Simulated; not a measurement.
# The cost of calculations on C5H5ClN2S

C5H5ClN2S (SMILES Clc1snnc1C1CC1) has 14 atoms, and is taken here as neutral and with spin multiplicity 1. A run at the r²SCAN-D4/def2-SVP level (159 basis functions) took 0.74 s, on 4 threads of an AMD EPYC 9R45 (Zen 5). Every run below took under ten seconds.

Neighbour distances include: C–Cl 1.70 Å, N–S 1.66 Å, C–S 1.72 Å, N–N 1.25 Å. Single points, computed with an electronic-structure code. Each one ran with 4 threads of an AMD EPYC 9R45 (Zen 5).

| Method | Basis | Energy (hartree) | Wall time | Notes |
| --- | --- | --- | --- | --- |
| r²SCAN-D4 | def2-SVP (159 functions) | −1160.64654 | 0.74 s | no search from other starts |
| HF | STO-3G (58 functions) | −1145.09165 | 0.16 s |  |

No ratio is drawn from the two times, since the runs differ in settings.

The r²SCAN-D4/def2-SVP run was launched with `dft run input.yaml --threads 4 --pin off --max-ram 7830MiB --events-out events.jsonl --progress --plain --runs-dir runs`.

Times are wall-clock times, each measured once on a shared host, where other jobs can slow it. The times of the program are those of a development build of December 2026. Unless noted, its times include a search for a lower state from other starts. Results belong to these settings; their convergence is not shown here.
